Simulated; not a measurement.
# C4H2ClFSe at 3 levels of theory: results, times and hardware

C4H2ClFSe (SMILES Fc1[se]ccc1Cl) has 9 atoms, and is taken here as neutral and with spin multiplicity 1. A run at the CCSD(T)/def2-SVP level (130 basis functions) finished in 81 s, on 2 threads of an Intel Xeon at 2.5 GHz (Skylake/Cascade Lake).

Neighbour distances include: C–Se 1.88 Å, C–Cl 1.73 Å, C–F 1.32 Å, C–C 1.36 to 1.44 Å. Single points, computed with an electronic-structure code. Each one ran with 2 threads of an Intel Xeon at 2.5 GHz (Skylake/Cascade Lake).

| Method | Basis | Energy (hartree) | Correlation energy (hartree) | Wall time | Notes |
| --- | --- | --- | --- | --- | --- |
| MP2 | def2-TZVPP (273 functions) | −3112.80949 | −1.33397 | 46 s | 19 frozen orbitals |
| CCSD(T) | def2-SVP (130 functions) | −3111.85587 | −1.13665 | 81 s | 19 frozen orbitals |

No cost ratio is given, since the runs differ in settings.

Another geometry was used too. Neighbour distances include: C–Se 1.86 Å, C–Cl 1.72 Å, C–F 1.33 Å, C–C 1.35 to 1.42 Å. Single point, computed with an electronic-structure code. Settings: def2-SVP (130 functions); no search from other starts. r²SCAN-D4 took 7.5 s on 2 threads of an Intel Xeon at 2.5 GHz (Skylake/Cascade Lake). Result: energy −3114.39654 hartree, HOMO–LUMO gap 4.39 eV.

The CCSD(T)/def2-SVP run was launched with `dft run input.yaml --threads 2 --pin off --max-ram 5220MiB --events-out events.jsonl --progress --plain --runs-dir runs`.

Each time is the wall time of a single run on a host shared with other jobs, which makes it rough. The program was a development build of December 2026, and later builds may differ in speed. Unless noted, its times include a search for a lower state from other starts. Results belong to these settings; their convergence is not shown here.
